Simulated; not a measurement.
GdCu4Al: results and run times by method

The system is a crystal of composition GdCu4Al. A relaxation of cell and atoms at the r²SCAN level (6 atoms, 9×9×8 k mesh) took 78 s, on 8 threads of an Intel Xeon 6975P-C (Granite Rapids). Every run below took under five minutes.

Starting cell: 6 atoms, space group P-6m2, edges of 5.160, 5.160 and 4.030 Å, angles of 90°, 90° and 120°, 15.49 Å³ per atom. Relaxations of cell and atoms, computed with an electronic-structure code. Further output: populations. Settings: a 9×9×8 k mesh; spin-polarised. Each run used 8 threads of an Intel Xeon 6975P-C (Granite Rapids).

Method  Basis        Relaxed volume (Å³/atom)  Gap (eV)  Net moment (μB)  Wall time  Notes
PBE     PAW, 420 eV  15.83                     none      7.41             40 s
PBEsol  PAW, 420 eV  15.06                     none      7.38             43 s
r²SCAN  PAW, 500 eV  15.36                     none      7.77             78 s       also fields on a grid

No ratio to PBE is drawn for r²SCAN, since the runs differ in settings.

The r²SCAN run was launched with:
    dft run input.yaml --threads 8 --pin off --max-ram 14336MiB --backend cpu --events-out ev --progress --plain --runs-dir out

Each time is the wall time of a single run on a shared host, where other jobs can slow it. The program was a development build of December 2026, and later builds may differ in speed. Some runs may not have reached the lowest state. Results belong to these settings; their convergence is not shown here.
